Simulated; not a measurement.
# Timings for InGa2Bi3: PBE, HSE06 and more

The system is a crystal of composition InGa2Bi3. A run at the HSE06 level (6 atoms, 4×4×4 k mesh) took 4.8 min, on 4 threads of an Arm Neoverse V2. Every run below took under five minutes.

Cell: 6 atoms, space group I-4m2, edges of 10.284 Å, angles of 154.2°, 154.2° and 36.7°, 34.19 Å³ per atom. Single points with forces, stress and bands on a path, run with an electronic-structure code. Settings: no spin polarisation. Hardware for each run: 4 threads of an Arm Neoverse V2.
- PBE (plane waves to 420 eV with PAW; 8×8×8 mesh): 23 s; no gap, pressure 1.6 GPa, largest force 0.007 eV/Å
- r²SCAN (plane waves to 500 eV with PAW; 8×8×8 mesh): 30 s; no gap, pressure 0.0 GPa, largest force 0.000 eV/Å
- HSE06 (plane waves to 420 eV with PAW; 4×4×4 mesh): 4.8 min; no gap, pressure 0.1 GPa, largest force 0.023 eV/Å

No ratio to PBE is drawn for r²SCAN or HSE06, since the runs differ in settings.

Starting cell: 6 atoms, space group I-4m2, edges of 10.433 Å, angles of 154.2°, 154.2° and 36.8°, 35.73 Å³ per atom. Relaxation of cell and atoms, computed with an electronic-structure code. Settings: plane waves to 500 eV with PAW; an 8×8×8 k mesh; no spin polarisation. r²SCAN took 2.3 min on 4 threads of an Arm Neoverse V2. Result: relaxed volume 34.19 Å³/atom, no gap.

The HSE06 run was launched with `dft run input.yaml --threads 4 --pin off --max-ram 5529MiB --backend cpu --events-out ev --progress --plain --runs-dir out`.

Times are wall-clock times, each measured once on a shared host, where other jobs can slow it. The program was a development build of December 2026, and later builds may differ in speed. The 4×4×4 mesh is coarse, and a denser one would cost more. The results hold for the settings shown, and need not be converged.
